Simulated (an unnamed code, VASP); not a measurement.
# Ti5W5 at 2 levels of theory: results, times and hardware

The system is an interface cell of composition Ti5W5. A run at the r²SCAN level (10 atoms, 12×12×2 k mesh) finished in 99 min in VASP, with 1 MPI rank on an Intel Xeon.

Cell: 10 atoms, edges of 2.841, 2.841 and 29.873 Å, angles of 59.5°, 59.5° and 90°. Single point with forces and stress, run with VASP 6.6.1. Settings: plane waves to 440 eV with PAW (Ti_sv, W_sv); a 12×12×2 k mesh; no spin polarisation. r²SCAN took 99 min with 1 MPI rank on an Intel Xeon. Result: no gap, largest force 0.034 eV/Å.

The time of r²SCAN includes a first step with PBE, which took 28 min.

Another structure of this composition, at the start: 10 atoms, edges of 2.841, 2.841 and 28.817 Å, angles of 60.5°, 60.5° and 90°. Relaxation of the atoms and part of the cell, computed with the unnamed code. Further output: populations and fields on a grid. Settings: plane waves to 500 eV with PAW; a 12×12×2 k mesh; no spin polarisation; r²SCAN. Result: no gap.

Another structure of this composition: 10 atoms, edges of 2.868, 2.868 and 27.669 Å, angles of 58.8°, 58.8° and 90°. Single point with forces, stress and fields on a grid, run with VASP 6.6.1. Settings: plane waves to 520 eV with PAW (Ti_sv, W_sv); a 12×12×2 k mesh; no spin polarisation. PBEsol took 41 min with 1 MPI rank on an Intel Xeon Platinum 8488C (Sapphire Rapids). Result: no gap, largest force 0.061 eV/Å.

Each step of the r²SCAN (VASP) run was launched with `mpirun -np 1 vasp_std > vasp.out`.

Each time is the wall time of a single run on a host shared with other jobs, which makes it rough. The unnamed code was a development build of December 2026. Results belong to these settings; their convergence is not shown here.
